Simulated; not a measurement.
# Timings for C2H2LiO: r²SCAN, CCSD(T) and more

C2H2LiO (SMILES [Li][O][C]=C) has 6 atoms, and is taken here as neutral and with spin multiplicity 2. A run at the CCSD(T)/def2-TZVP level (119 basis functions) took 1.7 min, on 1 thread of an Intel Xeon at 2.5 GHz (Skylake/Cascade Lake). Every run below took under five minutes.

Neighbour distances: C–O 1.27 Å, C–C 1.34 Å, Li–O 1.62 Å, C–H 1.09 to 1.10 Å. Single points, computed with an electronic-structure code. Settings: unrestricted. Each run used 1 thread of an Intel Xeon at 2.5 GHz (Skylake/Cascade Lake).

| Method | Basis | Energy (hartree) | Correlation energy (hartree) | Dipole (D) | Wall time | Notes |
| --- | --- | --- | --- | --- | --- | --- |
| PBE0 | def2-TZVPD (149 functions) | −159.97896 | – | 8.02 | 13 s | also forces |
| CCSD(T) | def2-TZVP (119 functions) | −159.84405 | −0.60824 | – | 1.7 min | 3 frozen orbitals |

No ratio is drawn from the two times, since the runs differ in settings.

Another geometry was used too. Neighbour distances: C–O 1.26 Å, C–C 1.31 Å, Li–O 1.63 Å, C–H 1.07 to 1.10 Å. Single point, run with an electronic-structure code. Settings: def2-SVP (61 functions); unrestricted; no search from other starts. r²SCAN-D4 took 5.1 s on 1 thread of an Intel Xeon at 2.5 GHz (Skylake/Cascade Lake). Result: energy −159.90049 hartree.

The CCSD(T)/def2-TZVP run was launched with `dft run input.yaml --threads 1 --pin off --max-ram 2610MiB --events-out events.jsonl --progress --plain --runs-dir runs`.

Times are wall-clock times, each measured once on a host shared with other jobs, which makes it rough. The times of the program are those of a development build of December 2026. Unless noted, its times include a search for a lower state from other starts. Results belong to these settings; their convergence is not shown here.
